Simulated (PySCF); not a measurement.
# C5H11BO3: results and run times by method

C5H11BO3 (SMILES OB(O)C1CCCOC1) has 20 atoms, and is taken here as neutral and with spin multiplicity 1. A run at the B3LYP/def2-SVP level (181 basis functions) took 7.8 s in PySCF, on 1 thread of an AMD EPYC 9B45 (Zen 5). Every run below took under a minute.

Neighbour distances include: C–O 1.41 to 1.42 Å, B–O 1.35 Å, C–C 1.53 to 1.54 Å, B–C 1.62 Å. NMR calculation with field gradients and fields on a grid, run with PySCF 2.14.0 (with in-house routines). Settings: pcSseg-1 (208 functions); density fitting; continuum solvent, dichloromethane. B97-2 took 26 s on 1 thread of an AMD EPYC 9B45 (Zen 5). Result: mean C shielding 140.0 ppm, mean H shielding 28.65 ppm, HOMO–LUMO gap 8.53 eV.

The geometry is the same as above. Single point, run with PySCF 2.14.0 (with in-house routines). Settings: def2-SVP (181 functions); density fitting; continuum solvent, dichloromethane. B3LYP took 7.8 s on 1 thread of an AMD EPYC 9B45 (Zen 5). Result: energy −447.47325 hartree, HOMO–LUMO gap 8.46 eV, dipole 1.34 D.

Each time is the wall time of a single run on a shared host, where other jobs can slow it. The results hold for the settings shown, and need not be converged.
